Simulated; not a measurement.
# The cost of calculations on C3H7BGe

C3H7BGe (SMILES [BH]1CC=[CH][GeH2]1) has 12 atoms, and is taken here as neutral and with spin multiplicity 3, which need not be its ground state. A run at the PBE0/def2-SVPD level (174 basis functions) finished in 16 s, on 2 threads of an Intel Xeon Platinum 8488C (Sapphire Rapids).

Neighbour distances include: Ge–C 1.95 Å, B–Ge 2.07 Å, C–C 1.35 to 1.52 Å, B–C 1.57 Å. Single point, computed with an electronic-structure code. Settings: def2-SVPD (174 functions); unrestricted. PBE0 took 16 s on 2 threads of an Intel Xeon Platinum 8488C (Sapphire Rapids). Result: energy −2219.41239 hartree.

Another geometry was used too. Neighbour distances include: Ge–C 1.95 Å, B–Ge 2.01 Å, C–C 1.33 to 1.51 Å, B–C 1.57 Å. Single point, run with an electronic-structure code. Settings: def2-SVP (123 functions); unrestricted; no search from other starts. r²SCAN-D4 took 5.1 s on 2 threads of an Intel Xeon Platinum 8488C (Sapphire Rapids). Result: energy −2219.74621 hartree.

The PBE0/def2-SVPD run was launched with `dft run input.yaml --threads 2 --pin off --max-ram 4350MiB --events-out events.jsonl --progress --plain --runs-dir runs`.

Each time is the wall time of a single run on a host shared with other jobs, which makes it rough. The program was a development build of December 2026, and later builds may differ in speed. Unless noted, its times include a search for a lower state from other starts. Results belong to these settings; their convergence is not shown here.
